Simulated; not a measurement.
# How long does CCSD(T) take for AlSi3H6F?

AlSi3H6F (SMILES [F][AlH][SiH]=[SiH][SiH3]) has 11 atoms, and is taken here as neutral and with spin multiplicity 1. A run at the CCSD(T)/def2-SVP level (116 basis functions) needed 6.0 s, on 2 threads of an Intel Xeon 6975P-C (Granite Rapids).

Neighbour distances include: Si–Si 2.16 to 2.34 Å, Al–Si 2.38 Å, Al–F 1.68 Å, Si–H 1.49 to 1.50 Å. Single points, computed with an electronic-structure code. Each one ran with 2 threads of an Intel Xeon 6975P-C (Granite Rapids).

| Method | Basis | Energy (hartree) | Correlation energy (hartree) | HOMO–LUMO gap (eV) | Dipole (D) | Wall time | Notes |
| --- | --- | --- | --- | --- | --- | --- | --- |
| PBE0 | def2-SVPD (167 functions) | −1213.38725 | – | 3.54 | 1.14 | 3.9 s | also forces |
| MP2 | def2-TZVPP (283 functions) | −1212.43940 | −0.69032 | – | – | 7.8 s | 21 frozen orbitals |
| CCSD(T) | def2-SVP (116 functions) | −1211.85497 | −0.62294 | – | – | 6.0 s | 21 frozen orbitals |

No ratio to PBE0/def2-SVPD is drawn for MP2/def2-TZVPP or CCSD(T)/def2-SVP, since the runs differ in settings.

The CCSD(T)/def2-SVP run was launched with `dft run input.yaml --threads 2 --pin off --max-ram 4350MiB --events-out events.jsonl --progress --plain --runs-dir runs`.

Each time is the wall time of a single run on a host shared with other jobs, which makes it rough. The program was a development build of December 2026, and later builds may differ in speed. Unless noted, its times include a search for a lower state from other starts. Results belong to these settings; their convergence is not shown here.
